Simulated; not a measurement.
# What PBE and r²SCAN cost for Zr5Sn3P

The system is a crystal of composition Zr5Sn3P. A run at the r²SCAN level (18 atoms, 5×5×6 k mesh) took 6.0 min, on 1 thread of an Arm Neoverse N1. Every run below took under ten minutes.

Cell: 18 atoms, space group P6_3/mcm, edges of 8.604, 8.604 and 5.944 Å, angles of 90°, 90° and 120°, 21.17 Å³ per atom. Single points with forces and stress, computed with an electronic-structure code. Settings: no spin polarisation.

| Method | Basis | k mesh | Gap (eV) | Pressure (GPa) | Largest force (eV/Å) | Wall time | Hardware | Notes |
| --- | --- | --- | --- | --- | --- | --- | --- | --- |
| PBE | PAW, 420 eV | 3×3×4 | none | 0.6 | 0.049 | 32 s | 1 thread, Arm Neoverse V1 |  |
| r²SCAN | PAW, 500 eV | 5×5×6 | none | 0.0 | 0.054 | 6.0 min | 1 thread, Arm Neoverse N1 | also populations and field gradients |

No cost ratio is given, since the runs differ in hardware and settings.

The r²SCAN run was launched with `dft run input.yaml --threads 1 --pin off --max-ram 2560MiB --backend cpu --events-out ev --progress --plain --runs-dir out`.

Times are wall-clock times, each measured once on a shared host, where other jobs can slow it. The times of the program are those of a development build of December 2026. The results hold for the settings shown, and need not be converged.
